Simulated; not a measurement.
# Timings for MgSiNH4: PBE, CCSD(T) and more

MgSiNH4 has 7 atoms, and is taken here with a charge of −1 and with spin multiplicity 1. A run at the CCSD(T)/def2-TZVPPD level (188 basis functions) needed 16 s, on 2 threads of an AMD EPYC 9R45 (Zen 5).

Neighbour distances: Si–N 1.57 Å, Mg–N 1.98 Å, Si–H 1.51 Å, Mg–H 1.80 Å. Single points, computed with an electronic-structure code. Settings: def2-TZVPPD (188 functions). Each run used 2 threads of an AMD EPYC 9R45 (Zen 5).

| Method | Energy (hartree) | Correlation energy (hartree) | HOMO–LUMO gap (eV) | Wall time | Notes |
| --- | --- | --- | --- | --- | --- |
| PBE-D4 | −546.41263 | – | – | 0.75 s |  |
| r²SCAN-D4 | −546.66912 | – | – | 1.3 s |  |
| B3LYP-D4 | −546.81753 | – | – | 1.1 s |  |
| PBE0-D4 | −546.45500 | – | 4.00 | 0.95 s |  |
| ωB97M-V | −546.69038 | – | – | 3.0 s |  |
| CCSD(T) | −545.94384 | −0.62717 | – | 16 s | 7 frozen orbitals |

At the same numerical settings on the same kind of machine, ωB97M-V took about 2.3 times as long as r²SCAN-D4, and CCSD(T) about 12 times. No ratio to r²SCAN-D4 is drawn for PBE0-D4, because of a very short run.

The CCSD(T) run was launched with `dft run in.yaml --threads 2 --pin off --events-out ev --progress --plain --max-ram 4352MiB`.

Times are wall-clock times, each measured once on a host shared with other jobs, which makes it rough. The times of the program are those of a development build of December 2026. Unless noted, its times include a search for a lower state from other starts. The results hold for the settings shown, and need not be converged.
